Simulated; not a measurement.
# CH3FSi2: results and run times by method

CH3FSi2 has 7 atoms, and is taken here as neutral and with spin multiplicity 1. A run at the CCSD(T)/def2-TZVPP level (188 basis functions) finished in 19 s, on 2 threads of an AMD EPYC 9R45 (Zen 5). Every run below took under a minute.

Neighbour distances: Si–Si 2.59 Å, Si–C 1.76 to 1.80 Å, C–F 1.34 Å, Si–H 1.49 to 1.59 Å. Single points, run with an electronic-structure code. Settings: def2-TZVPP (188 functions). Hardware for each run: 2 threads of an AMD EPYC 9R45 (Zen 5).
- PBE-D4: 0.90 s; energy −718.28180 hartree
- r²SCAN-D4: 1.7 s; energy −718.59614 hartree
- B3LYP-D4: 1.1 s; energy −718.76560 hartree
- PBE0-D4: 1.2 s; energy −718.33158 hartree, HOMO–LUMO gap 5.02 eV
- ωB97M-V: 3.3 s; energy −718.63197 hartree
- CCSD(T) (12 frozen orbitals): 19 s; energy −717.57986 hartree, correlation energy −0.69977 hartree

On like hardware and at like settings, ωB97M-V took about 1.9 times as long as r²SCAN-D4, and CCSD(T) about 11 times.

The CCSD(T) run was launched with `dft run in.yaml --threads 2 --pin off --events-out ev --progress --plain --max-ram 4352MiB`.

Each time is the wall time of a single run on a shared host, where other jobs can slow it. The program was a development build of December 2026, and later builds may differ in speed. Unless noted, its times include a search for a lower state from other starts. The results hold for the settings shown, and need not be converged.
